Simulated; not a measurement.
# The cost of calculations on C4H8F2Ge

C4H8F2Ge (SMILES CCC=[CH][GeH]([F])[F]) has 15 atoms, and is taken here as neutral and with spin multiplicity 1. A run at the CCSD(T)/def2-SVP level (156 basis functions) needed 68 s, on 4 threads of an Arm Neoverse V1.

Neighbour distances include: Ge–F 1.76 Å, Ge–C 1.93 Å, C–C 1.35 to 1.54 Å, Ge–H 1.55 Å. Single points, run with an electronic-structure code. Hardware for each run: 4 threads of an Arm Neoverse V1.

| Method | Basis | Energy (hartree) | Correlation energy (hartree) | HOMO–LUMO gap (eV) | Dipole (D) | Wall time | Notes |
| --- | --- | --- | --- | --- | --- | --- | --- |
| PBE0 | def2-SVPD (228 functions) | −2432.83790 | – | 6.87 | 3.09 | 8.7 s | also forces |
| MP2 | def2-TZVPP (346 functions) | −2432.01264 | −1.42552 | – | – | 12 s | 15 frozen orbitals |
| CCSD(T) | def2-SVP (156 functions) | −2431.12909 | −1.23417 | – | – | 68 s | 15 frozen orbitals |

No ratio to PBE0/def2-SVPD is drawn for MP2/def2-TZVPP or CCSD(T)/def2-SVP, since the runs differ in settings.

Another geometry was used too. Neighbour distances include: Ge–F 1.75 Å, Ge–C 1.96 Å, C–C 1.33 to 1.53 Å, Ge–H 1.50 Å. Single point, computed with an electronic-structure code. Settings: def2-SVP (156 functions); no search from other starts. r²SCAN-D4 took 2.5 s on 4 threads of an Arm Neoverse V1. Result: energy −2433.26520 hartree.

The CCSD(T)/def2-SVP run was launched with `dft run input.yaml --threads 4 --pin off --max-ram 7830MiB --events-out events.jsonl --progress --plain --runs-dir runs`.

Each time is the wall time of a single run on a shared host, where other jobs can slow it. The times of the program are those of a development build of December 2026. Unless noted, its times include a search for a lower state from other starts. Results belong to these settings; their convergence is not shown here.
